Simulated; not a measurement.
# Timings for Mg2Ni: PBE and r²SCAN

The system is a periodic cell of composition Mg2Ni. A relaxation of cell and atoms at the r²SCAN level (6 atoms, 10×10×10 k mesh) took 1.8 min, on 4 threads of an Arm Neoverse V1. Every run below took under five minutes.

Starting cell: 6 atoms, edges of 5.100 Å, angles of 105.7°, 105.4° and 117.6°, 16.76 Å³ per atom. Relaxations of cell and atoms, computed with an electronic-structure code. Settings: a 10×10×10 k mesh; no spin polarisation.
- PBE (plane waves to 420 eV with PAW): 2.8 min on 1 thread of an Arm Neoverse V2; relaxed volume 17.29 Å³/atom, no gap
- r²SCAN (plane waves to 500 eV with PAW): 1.8 min on 4 threads of an Arm Neoverse V1; relaxed volume 16.81 Å³/atom, no gap

No cost ratio is given, since the runs differ in hardware and settings.

The r²SCAN run was launched with `dft run input.yaml --threads 4 --pin off --max-ram 8192MiB --backend cpu --events-out ev --progress --plain --runs-dir out`.

Times are wall-clock times, each measured once on a host shared with other jobs, which makes it rough. The times of the program are those of a development build of December 2026. The results hold for the settings shown, and need not be converged.
